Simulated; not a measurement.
# C4H5NO2 at 3 levels of theory: results, times and hardware

C4H5NO2 (SMILES N=C1COC=C1O) has 12 atoms, and is taken here as neutral and with spin multiplicity 1. A run at the CCSD(T)/def2-SVP level (123 basis functions) finished in 36 s, on 2 threads of an Arm Neoverse V1. Every run below took under a minute.

Neighbour distances include: C–O 1.34 to 1.44 Å, C–N 1.29 Å, C–C 1.37 to 1.52 Å, O–H 0.99 Å. Single points, run with an electronic-structure code. Each one ran with 2 threads of an Arm Neoverse V1.

| Method | Basis | Energy (hartree) | Correlation energy (hartree) | Wall time | Notes |
| --- | --- | --- | --- | --- | --- |
| MP2 | def2-TZVPP (287 functions) | −359.94764 | −1.30436 | 14 s | 7 frozen orbitals |
| CCSD(T) | def2-SVP (123 functions) | −359.35147 | −1.12974 | 36 s | 7 frozen orbitals |

No ratio is drawn from the two times, since the runs differ in settings.

Another geometry was used too. Neighbour distances include: C–O 1.35 to 1.42 Å, C–N 1.26 Å, C–C 1.35 to 1.52 Å, O–H 0.96 Å. Single point, run with an electronic-structure code. Settings: def2-SVP (123 functions); no search from other starts. r²SCAN-D4 took 2.7 s on 2 threads of an Arm Neoverse V1. Result: energy −360.11394 hartree, HOMO–LUMO gap 3.59 eV.

The CCSD(T)/def2-SVP run was launched with `dft run input.yaml --threads 2 --pin off --max-ram 5220MiB --events-out events.jsonl --progress --plain --runs-dir runs`.

Each time is the wall time of a single run on a host shared with other jobs, which makes it rough. The program was a development build of December 2026, and later builds may differ in speed. Unless noted, its times include a search for a lower state from other starts. Results belong to these settings; their convergence is not shown here.
